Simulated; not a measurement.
# What PBE and B2PLYP cost for C12H24Cl3FeO3

C12H24Cl3FeO3 has 43 atoms, and is taken here with a charge of −1 and with spin multiplicity 5, which need not be its ground state. A run at the B2PLYP/def2-TZVP level (765 basis functions) finished in 37 s, on one NVIDIA H100 GPU and 2 threads of an AMD EPYC 7R13 (Zen 3), building on an earlier run. Every run below took under a minute.

Neighbour distances include: Fe–Cl 2.27 Å, Fe–O 2.30 Å, C–O 1.45 to 1.46 Å, C–C 1.52 to 1.53 Å. Single points, run with an electronic-structure code. Settings: def2-TZVP (765 functions); unrestricted; no search from other starts; density fitting. Each one ran with one NVIDIA H100 GPU and 2 threads of an AMD EPYC 7R13 (Zen 3).
- PBE-D4 (started from an earlier run): 17 s; energy −3340.59698 hartree
- r²SCAN-D4 (started from an earlier run): 25 s; energy −3341.76593 hartree
- BHLYP-D4 (started from an earlier run): 27 s; energy −3341.86273 hartree
- LC-ωPBE (started from an earlier run): 23 s; energy −3341.25610 hartree
- PBE0-D4: 25 s; energy −3340.80246 hartree
- B2PLYP (35 frozen orbitals; started from an earlier run): 37 s; energy −3341.02192 hartree

No ratio to PBE-D4 is drawn for the higher levels, because of different settings or a start from an earlier run. The highest filled level lies above zero in at least one run, where the extra charge is then held only by the finite basis.

The B2PLYP run was launched with `dft run in.yaml --threads 2 --pin off --events-out ev --progress --plain --max-ram 32768MiB --backend cuda --devices 0, --max-vram 18GiB`.

Times are wall-clock times, each measured once on a host shared with other jobs, which makes it rough. Other jobs may have used the GPU too. The program was a development build of December 2026, and later builds may differ in speed. The results hold for the settings shown, and need not be converged.
